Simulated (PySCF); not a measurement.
# Timings for C4H5NOSi: LDA, B3LYP and more

C4H5NOSi (SMILES CC#C[SiH](O)C#N) has 12 atoms, and is taken here as neutral and with spin multiplicity 1. An NMR calculation at the B3LYP/pcSseg-1 level (151 basis functions) needed 11 s in PySCF, on 1 thread of an Arm Neoverse V1. Every run below took under a minute.

Neighbour distances include: Si–O 1.65 Å, Si–C 1.81 to 1.87 Å, C–N 1.16 Å, C–C 1.22 to 1.45 Å. NMR calculations, computed with PySCF 2.14.0 (with in-house routines). Settings: pcSseg-1 (151 functions); density fitting. Hardware for each run: 1 thread of an Arm Neoverse V1.
- LDA: 16 s; mean C shielding 96.8 ppm, mean H shielding 28.28 ppm, HOMO–LUMO gap 4.99 eV
- BP86: 19 s; mean C shielding 99.9 ppm, mean H shielding 28.80 ppm, HOMO–LUMO gap 5.08 eV
- B3LYP: 11 s; mean C shielding 98.3 ppm, mean H shielding 28.96 ppm, HOMO–LUMO gap 6.75 eV
- WP04: 12 s; mean C shielding 94.3 ppm, mean H shielding 29.23 ppm, HOMO–LUMO gap 6.30 eV
- ωB97X-D: 15 s; mean C shielding 102.1 ppm, mean H shielding 28.98 ppm, HOMO–LUMO gap 10.83 eV

At the same numerical settings on the same kind of machine, B3LYP took about 0.74 times as long as LDA. A ratio under one can come from fewer iterations or a quieter host.

Each time is the wall time of a single run on a shared host, where other jobs can slow it. Results belong to these settings; their convergence is not shown here.
